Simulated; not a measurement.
CuH6O3Br: results and run times by method

CuH6O3Br has 11 atoms, and is taken here with a charge of +2 and with spin multiplicity 3, which need not be its ground state. A run at the CCSD(T)/def2-SVP level (135 basis functions) needed 82 s, on 4 threads of an Intel Xeon at 2.6 GHz, building on an earlier run. Every run below took under five minutes.

Neighbour distances: Cu–Br 2.31 Å, Cu–O 2.00 to 2.02 Å, O–H 0.97 Å. Single points, run with an electronic-structure code. Settings: unrestricted; no search from other starts. Hardware for each run: 4 threads of an Intel Xeon at 2.6 GHz.

Method    Basis                      Energy (hartree)  Correlation energy (hartree)  Wall time  Notes
PBE-D4    def2-TZVP (222 functions)  −4442.52824       –                             4.5 s      started from an earlier run
BHLYP-D4  def2-TZVP (222 functions)  −4443.22918       –                             19 s       started from an earlier run
PBE0-D4   def2-TZVP (222 functions)  −4442.61176       –                             20 s
CCSD(T)   def2-SVP (135 functions)   −4439.23887       −1.08397                      82 s       21 frozen orbitals; started from an earlier run

No ratio to PBE-D4/def2-TZVP is drawn for BHLYP-D4/def2-TZVP, PBE0-D4/def2-TZVP or CCSD(T)/def2-SVP, because of different settings or a start from an earlier run.

The CCSD(T)/def2-SVP run was launched with:
    dft run in.yaml --threads 4 --pin off --events-out ev --progress --plain --max-ram 4787MiB

Times are wall-clock times, each measured once on a host shared with other jobs, which makes it rough. The times of the program are those of a development build of December 2026. The results hold for the settings shown, and need not be converged.
